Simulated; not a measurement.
# Timings for HgCdO2: PBE, HSE06 and more

The system is a crystal of composition HgCdO2. A run at the HSE06 level (4 atoms, 4×4×2 k mesh) needed 24 s, on 4 threads of an Arm Neoverse N1.

Cell: 4 atoms, space group P-4m2, edges of 3.641, 3.641 and 5.133 Å, angles of 90°, 17.01 Å³ per atom. Single points with forces and stress, run with an electronic-structure code. Settings: no spin polarisation.

| Method | Basis | k mesh | Gap (eV) | Pressure (GPa) | Largest force (eV/Å) | Wall time | Hardware |
| --- | --- | --- | --- | --- | --- | --- | --- |
| PBE | PAW, 420 eV | 6×6×4 | none | 3.8 | 0.016 | 2.7 s | 4 threads, Arm Neoverse N1 |
| r²SCAN | PAW, 500 eV | 6×6×4 | none | 0.0 | 0.001 | 7.7 s | 2 threads, Arm Neoverse V1 |
| HSE06 | PAW, 420 eV | 4×4×2 | none | −0.2 | 0.117 | 24 s | 4 threads, Arm Neoverse N1 |

No ratio to PBE is drawn for r²SCAN or HSE06, since the runs differ in hardware or settings.

Starting cell: 8 atoms, space group P-4m2, edges of 3.682, 3.682 and 10.449 Å, angles of 90°, 17.71 Å³ per atom. Relaxation of cell and atoms, run with an electronic-structure code. Further output: fields on a grid. Settings: plane waves to 500 eV with PAW; a 6×6×2 k mesh; no spin polarisation. r²SCAN took 83 s on 4 threads of an Arm Neoverse N1. Result: relaxed volume 17.02 Å³/atom, no gap.

The HSE06 run was launched with `dft run input.yaml --threads 4 --pin off --max-ram 3686MiB --backend cpu --events-out ev --progress --plain --runs-dir out`.

Times are wall-clock times, each measured once on a host shared with other jobs, which makes it rough. The times of the program are those of a development build of December 2026. The 4×4×2 mesh is coarse, and a denser one would cost more. Results belong to these settings; their convergence is not shown here.
